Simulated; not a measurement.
How long does CCSDT(Q) take for BSi2H?

BSi2H has 4 atoms, and is taken here with a charge of +1 and with spin multiplicity 4, which need not be its ground state. A run at the CCSDT(Q)/cc-pVDZ level (55 basis functions) needed 46 s, on 1 thread of an Arm Neoverse V1. Every run below took under a minute.

Neighbour distances: Si–Si 2.17 Å, B–Si 1.94 to 1.95 Å, Si–H 1.49 Å. Single points, run with an electronic-structure code. Settings: cc-pVDZ (55 functions); unrestricted. Each one ran with 1 thread of an Arm Neoverse V1.

Method    Energy (hartree)  Correlation energy (hartree)  Wall time  Notes
PBE       −603.59731        –                             5.5 s
B97M-V    −603.80423        –                             16 s
r²SCAN    −603.86227        –                             12 s       also forces
HF        −602.67836        –                             0.99 s
B3LYP     −603.96440        –                             2.6 s
PBE0      −603.65430        –                             3.1 s      also forces
ωB97M-V   −603.87712        –                             15 s       also forces
B2PLYP    −603.64654        –                             3.3 s      11 frozen orbitals
RPA@PBE   −603.03620        −0.38307                      9.0 s      11 frozen orbitals
CCSD(T)   −602.91569        −0.23733                      10 s       11 frozen orbitals; also forces
CCSDT(Q)  −602.91877        −0.24040                      46 s       11 frozen orbitals

No ratio to PBE is drawn for the higher levels, because of different settings or searches for a lower state. CCSDT(Q) lies 3.08 millihartree below CCSD(T).

The CCSDT(Q) run was launched with:
    dft run in.yaml --threads 1 --pin off --events-out ev --progress --plain --max-ram 2393MiB

Each time is the wall time of a single run on a shared host, where other jobs can slow it. The program was a development build of December 2026, and later builds may differ in speed. Unless noted, its times include a search for a lower state from other starts. Results belong to these settings; their convergence is not shown here.
